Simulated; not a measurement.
How long does PBE0 take for C4H4Mo2O8?

C4H4Mo2O8 has 18 atoms, and is taken here with a charge of −1 and with spin multiplicity 2. A run at the PBE0-D4/def2-SVP level (250 basis functions) took 28 s, on 4 threads of an Arm Neoverse V1.

Neighbour distances: Mo–Mo 2.10 Å, Mo–O 2.09 Å, C–O 1.28 Å, C–H 1.11 Å. Single points, computed with an electronic-structure code. Settings: def2-SVP (250 functions); unrestricted; no search from other starts; core potential. Each run used 4 threads of an Arm Neoverse V1.

Method   Energy (hartree)  Wall time  Notes
BLYP-D4  −892.71440        21 s       started from an earlier run
PBE-D4   −892.13714        22 s       started from an earlier run
PBE0-D4  −891.98505        28 s

No ratio to PBE-D4 is drawn for PBE0-D4, since the runs differ in settings. The highest filled level lies above zero in at least one run, where the extra charge is then held only by the finite basis.

The PBE0-D4 run was launched with:
    dft run in.yaml --threads 4 --pin off --events-out ev --progress --plain --max-ram 6963MiB

Times are wall-clock times, each measured once on a shared host, where other jobs can slow it. The times of the program are those of a development build of December 2026. Results belong to these settings; their convergence is not shown here.
